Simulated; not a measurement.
# Timings for Ga64NO96: PBE, HSE06 and more

The system is a supercell of composition Ga64NO96 with a charge of −1 per cell. A run at the HSE06 level (161 atoms, 1×1×1 k mesh) needed 45 s, on one NVIDIA H100 GPU and 4 threads of an AMD EPYC 7R13 (Zen 3). Every run below took under a minute.

Cell: 161 atoms, edges of 12.456, 12.333 and 11.754 Å, angles of 90°, 103.7° and 90°, 10.90 Å³ per atom. Single points with forces, run with an electronic-structure code. Settings: no spin polarisation. Hardware for each run: one NVIDIA H100 GPU and 4 threads of an AMD EPYC 7R13 (Zen 3).

| Method | Basis | k mesh | Gap (eV) | Largest force (eV/Å) | Wall time |
| --- | --- | --- | --- | --- | --- |
| PBE | PAW (an earlier set), 420 eV | 1×1×1 shifted | 1.23 | 0.050 | 7.5 s |
| r²SCAN | PAW (an earlier set), 500 eV | 1×1×1 | 0.95 | 0.243 | 5.2 s |
| HSE06 | PAW (an earlier set), 420 eV | 1×1×1 | 1.92 | 0.502 | 45 s |

No ratio to PBE is drawn for r²SCAN or HSE06, since the runs differ in settings.

Each time is the wall time of a single run on a host shared with other jobs, which makes it rough. Other jobs may have used the GPU too. The program was a development build of December 2026, and later builds may differ in speed. Gaps lie between the cell's highest filled and lowest empty level on the k mesh. Results belong to these settings; their convergence is not shown here.
